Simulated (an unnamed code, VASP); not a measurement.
# What PBE cost for UHg2

The system is a crystal of composition UHg2.

Cell: 3 atoms, space group P6/mmm, edges of 5.169, 5.169 and 3.032 Å, angles of 90°, 90° and 120°, 23.39 Å³ per atom. Single points with forces and stress, run with VASP 6.6.1. Settings: plane waves to 500 eV with PAW (Hg, U); an 8×8×12 k mesh. Each run used 1 MPI rank on an AMD EPYC 7R13 (Zen 3).

| Method | Gap (eV) | Pressure (GPa) | Net moment (μB) | Wall time | Notes |
| --- | --- | --- | --- | --- | --- |
| LDA | none | −7.9 | 3.13 | 6.1 min | spin-polarised; also populations and fields on a grid |
| PBE | none | −2.7 | – | 3.2 min | no spin polarisation |

No ratio is drawn from the two times, since the runs differ in settings. A busy host probably lengthened the runs of LDA and PBE.

Another cell: 3 atoms, space group P6/mmm, edges of 5.144, 5.144 and 3.024 Å, angles of 90°, 90° and 120°, 23.10 Å³ per atom. Single point with forces and stress, run with the unnamed code. Settings: plane waves to 500 eV with PAW; an 8×8×12 k mesh; no spin polarisation. r²SCAN result: no gap, pressure −4.0 GPa.

The r²SCAN run was launched with `dft run input.yaml --threads 4 --pin off --max-ram 6144MiB --backend cpu --events-out ev --progress --plain --runs-dir out`.

Each time is the wall time of a single run on a shared host, where other jobs can slow it. Some runs may not have reached the lowest state. Results belong to these settings; their convergence is not shown here.
